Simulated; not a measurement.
Timings for CHBSi: PBE, CCSDT(Q) and more

CHBSi has 4 atoms, and is taken here with a charge of +1 and with spin multiplicity 2. A run at the CCSDT(Q)/cc-pVDZ level (51 basis functions) finished in 60 s, on 1 thread of an Arm Neoverse V2. Every run below took under five minutes.

Neighbour distances: B–Si 1.85 Å, B–C 1.34 Å, C–H 1.07 Å. Single points, computed with an electronic-structure code. Settings: cc-pVDZ (51 functions). Each run used 1 thread of an Arm Neoverse V2.

Method    Energy (hartree)  Correlation energy (hartree)  Wall time  Notes
BLYP      −352.54170        –                             9.5 s      unrestricted
PBE       −352.31205        –                             8.0 s      unrestricted
r²SCAN    −352.47807        –                             23 s       unrestricted
HF        −351.63418        –                             2.6 s      unrestricted
B3LYP     −352.57825        –                             4.0 s      unrestricted
PBE0      −352.34239        –                             4.4 s      unrestricted
ωB97M-V   −352.51177        –                             18 s       unrestricted
B2PLYP    −352.35795        –                             8.5 s      7 frozen orbitals; unrestricted
RPA@PBE   −352.03372        −0.43984                      9.5 s      7 frozen orbitals; unrestricted
CCSD(T)   −351.90110        −0.28523                      8.0 s      7 frozen orbitals; restricted open-shell
CCSDT(Q)  −351.90433        −0.28846                      60 s       7 frozen orbitals; restricted open-shell

No ratio to PBE is drawn for the higher levels, because of different settings or searches for a lower state. ⟨S²⟩ of the unrestricted determinant reaches 1.65, against 0.75 for a pure spin state. CCSDT(Q) lies 3.23 millihartree below CCSD(T).

The CCSDT(Q) run was launched with:
    dft run in.yaml --threads 1 --pin off --events-out ev --progress --plain --max-ram 2393MiB

Each time is the wall time of a single run on a shared host, where other jobs can slow it. The times of the program are those of a development build of December 2026. Unless noted, its times include a search for a lower state from other starts. Results belong to these settings; their convergence is not shown here.
